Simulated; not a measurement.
# C4H9BO2S: results and run times by method

C4H9BO2S (SMILES SCCC1COBO1) has 17 atoms, and is taken here as neutral and with spin multiplicity 1. A run at the r²SCAN-D4/def2-SVP level (161 basis functions) took 2.5 s, on 4 threads of an Arm Neoverse V1. Every run below took under ten seconds.

Neighbour distances include: C–S 1.83 Å, C–O 1.41 to 1.42 Å, B–O 1.35 to 1.36 Å, C–C 1.52 to 1.55 Å. Single points, run with an electronic-structure code. Each one ran with 4 threads of an Arm Neoverse V1.

| Method | Basis | Energy (hartree) | Wall time | Notes |
| --- | --- | --- | --- | --- |
| r²SCAN-D4 | def2-SVP (161 functions) | −730.82995 | 2.5 s | no search from other starts |
| HF | STO-3G (53 functions) | −720.23965 | 0.26 s |  |

No ratio is drawn from the two times, since the runs differ in settings.

The r²SCAN-D4/def2-SVP run was launched with `dft run input.yaml --threads 4 --pin off --max-ram 7830MiB --events-out events.jsonl --progress --plain --runs-dir runs`.

Times are wall-clock times, each measured once on a shared host, where other jobs can slow it. The times of the program are those of a development build of December 2026. Unless noted, its times include a search for a lower state from other starts. Results belong to these settings; their convergence is not shown here.
